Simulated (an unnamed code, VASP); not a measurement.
# How long does r²SCAN take for Pb5P3O12Cl?

The system is a periodic cell of composition Pb5P3O12Cl. A run at the r²SCAN level (42 atoms, 3×3×3 k mesh) took 5.9 min in VASP, on one NVIDIA H100 GPU and 4 MPI ranks on an AMD EPYC 7R13 (Zen 3).

Starting cell: 42 atoms, space group P6_3/m, edges of 9.976, 9.976 and 7.351 Å, angles of 90°, 90° and 120°, 15.09 Å³ per atom. Relaxation of the atoms, computed with the unnamed code. Further output: populations, fields on a grid and field gradients. Settings: plane waves to 420 eV with PAW; a 3×3×3 k mesh; no spin polarisation; PBE. Result: gap 3.36 eV.

Cell: 42 atoms, space group P6_3/m, edges of 9.976, 9.976 and 7.351 Å, angles of 90°, 90° and 120°, 15.09 Å³ per atom. Single point with forces, stress and field gradients, run with VASP 6.6.1. Settings: plane waves to 580 eV with PAW (Cl, O, P, Pb_d); a 3×3×3 k mesh; no spin polarisation. r²SCAN took 5.9 min on one NVIDIA H100 GPU and 4 MPI ranks on an AMD EPYC 7R13 (Zen 3). Result: gap 3.79 eV, pressure −1.8 GPa, largest force 0.676 eV/Å.

The forces show that the atoms are well away from equilibrium. The time of r²SCAN includes a first step with PBE, which took 2.6 min. A busy host probably lengthened the run of r²SCAN.

Each step of the r²SCAN run was launched with `mpirun -np 4 vasp_std > vasp.out`.

Times are wall-clock times, each measured once on a host shared with other jobs, which makes it rough. Other jobs may have used the GPU too. Gaps are read on the k mesh, which can miss the band edges. Results belong to these settings; their convergence is not shown here.
